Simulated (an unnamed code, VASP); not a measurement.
# Be9Zn7Te9Se7: PBEsol and HSE06

The system is an interface cell of composition Be9Zn7Te9Se7. A run at the HSE06 level (32 atoms, 4×4×1 k mesh) took 97 s in the unnamed code, on one NVIDIA H100 GPU and 4 threads of an AMD EPYC 7R13 (Zen 3).

Cell: 32 atoms, edges of 3.983, 3.983 and 44.819 Å, angles of 90°. Single point with forces, populations and analysis of states, run with the unnamed code. Settings: plane waves to 420 eV with PAW; a 4×4×1 k mesh; no spin polarisation. HSE06 took 97 s on one NVIDIA H100 GPU and 4 threads of an AMD EPYC 7R13 (Zen 3). Result: gap 2.11 eV, largest force 0.166 eV/Å.

Another structure of this composition: 32 atoms, edges of 3.983, 3.983 and 44.841 Å, angles of 90°. Single point with forces and stress, run with VASP 6.6.1. Settings: plane waves to 520 eV with PAW (Be, Se, Te, Zn); a 6×6×1 k mesh; no spin polarisation; PBEsol. Result: gap 1.53 eV, largest force 1.588 eV/Å.

The forces show that the atoms are well away from equilibrium.

The HSE06 run was launched with `dft run in.yaml --threads 4 --pin off --max-ram 61750MiB --runs-dir r --events-out ev --progress --plain --backend cuda --devices 0, --max-vram 37GiB`.

Each time is the wall time of a single run on a host shared with other jobs, which makes it rough. Other jobs may have used the GPU too. The unnamed code was a development build of December 2026, and later builds may differ in speed. Gaps lie between the cell's highest filled and lowest empty level on the k mesh. Results belong to these settings; their convergence is not shown here.
